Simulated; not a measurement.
# The cost of calculations on Zn5O2Cl6

Zn5O2Cl6 has 13 atoms, and is taken here as neutral and with spin multiplicity 1. A run at the MP2/def2-SVP level (291 basis functions) took 31 s, on 6 threads of an Intel Xeon at 2.5 GHz, building on an earlier run. Every run below took under a minute.

Neighbour distances: Zn–Zn 2.91 to 2.92 Å, Zn–Cl 2.12 to 2.47 Å, Zn–O 1.84 to 1.90 Å. Single points, computed with an electronic-structure code. Settings: no search from other starts. Hardware for each run: 6 threads of an Intel Xeon at 2.5 GHz.
- PBE-D4 (def2-SVP, 291 functions; started from an earlier run): 10 s; energy −11804.25708 hartree, HOMO–LUMO gap 3.39 eV
- r²SCAN-D4 (def2-SVP, 291 functions; started from an earlier run): 26 s; energy −11806.63458 hartree, HOMO–LUMO gap 4.02 eV
- HF (6-31G, 231 functions): 17 s; energy −11794.59465 hartree, HOMO–LUMO gap 11.71 eV
- B3LYP-D4 (6-31G, 231 functions): 20 s; energy −11807.69604 hartree, HOMO–LUMO gap 5.00 eV
- PBE0-D4 (def2-SVP, 291 functions; started from an earlier run; also forces): 37 s; energy −11804.63646 hartree, HOMO–LUMO gap 5.63 eV, dipole 4.06 D
- MP2 (def2-SVP, 291 functions; 77 frozen orbitals; started from an earlier run): 31 s; energy −11796.76819 hartree, correlation energy −2.63755 hartree

At the same numerical settings on the same kind of machine, B3LYP-D4/6-31G took about 1.2 times as long as HF/6-31G. No ratio to HF/6-31G is drawn for PBE0-D4/def2-SVP or MP2/def2-SVP, since the runs differ in settings.

The MP2/def2-SVP run was launched with `dft run in.yaml --threads 6 --pin off --events-out ev --progress --plain --max-ram 7833MiB`.

Times are wall-clock times, each measured once on a host shared with other jobs, which makes it rough. The times of the program are those of a development build of December 2026. Results belong to these settings; their convergence is not shown here.
